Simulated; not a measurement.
# How long does HSE06 take for SrGe7O16?

The system is a supercell of composition SrGe7O16 with a charge of −2 per cell. A run at the HSE06 level (24 atoms, 1×1×1 shifted k mesh) took 13 s, on 8 threads of an Arm Neoverse V1, building on an earlier run.

Cell: 24 atoms, edges of 6.347, 6.347 and 5.811 Å, angles of 90°, 9.75 Å³ per atom. Single points with forces, run with an electronic-structure code. Settings: a 1×1×1 shifted k mesh; no spin polarisation. Each one ran with 8 threads of an Arm Neoverse V1.

| Method | Basis | Gap (eV) | Largest force (eV/Å) | Wall time | Notes |
| --- | --- | --- | --- | --- | --- |
| PBE | PAW (an earlier set), 550 eV | 2.76 | 0.022 | 2.4 s |  |
| r²SCAN | PAW (an earlier set), 500 eV | 3.34 | 0.582 | 3.3 s |  |
| HSE06 | PAW (an earlier set), 420 eV | 4.69 | 0.711 | 13 s | started from an earlier run; also populations and analysis of states |

No ratio to PBE is drawn for r²SCAN or HSE06, since the runs differ in settings.

The HSE06 run was launched with `dft run input.yaml --threads 8 --pin off --max-ram 18841MiB --backend cpu --events-out ev --progress --plain --runs-dir out`.

Each time is the wall time of a single run on a shared host, where other jobs can slow it. The program was a development build of December 2026, and later builds may differ in speed. Gaps lie between the cell's highest filled and lowest empty level on the k mesh. The 1×1×1 mesh is coarse, and a denser one would cost more. The results hold for the settings shown, and need not be converged.
